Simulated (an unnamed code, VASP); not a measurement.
# LaRh2Ge2: results and run times by method

The system is a crystal of composition LaRh2Ge2. A run at the HSE06 level (5 atoms, 3×3×3 k mesh) finished in 77 min in VASP, with 1 MPI rank on an Intel Xeon Platinum 8375C (Ice Lake).

Starting cell: 5 atoms, space group I4/mmm, edges of 6.077 Å, angles of 139.6°, 139.6° and 58.4°, 18.66 Å³ per atom. Relaxation of cell and atoms, computed with the unnamed code. Settings: plane waves to 420 eV with PAW; a 12×12×12 k mesh; no spin polarisation; PBE. Result: relaxed volume 18.97 Å³/atom, no gap.

Another cell: 5 atoms, space group I4/mmm, edges of 4.212, 4.212 and 6.046 Å, angles of 69.6°, 69.6° and 90°, 18.67 Å³ per atom. Single point with forces, stress and fields on a grid, computed with VASP 6.6.1. Settings: plane waves to 410 eV with PAW (Ge_d, La, Rh_pv); a 3×3×3 k mesh; no spin polarisation. HSE06 took 77 min with 1 MPI rank on an Intel Xeon Platinum 8375C (Ice Lake). Result: no gap, pressure −2.6 GPa, largest force 0.902 eV/Å.

The forces show that the atoms are well away from equilibrium. The time of HSE06 includes a first step with PBE, which took 34 s.

Each step of the HSE06 run was launched with `mpirun -np 1 vasp_std > vasp.out`.

Each time is the wall time of a single run on a host shared with other jobs, which makes it rough. The 3×3×3 mesh is coarse, and a denser one would cost more. The results hold for the settings shown, and need not be converged.
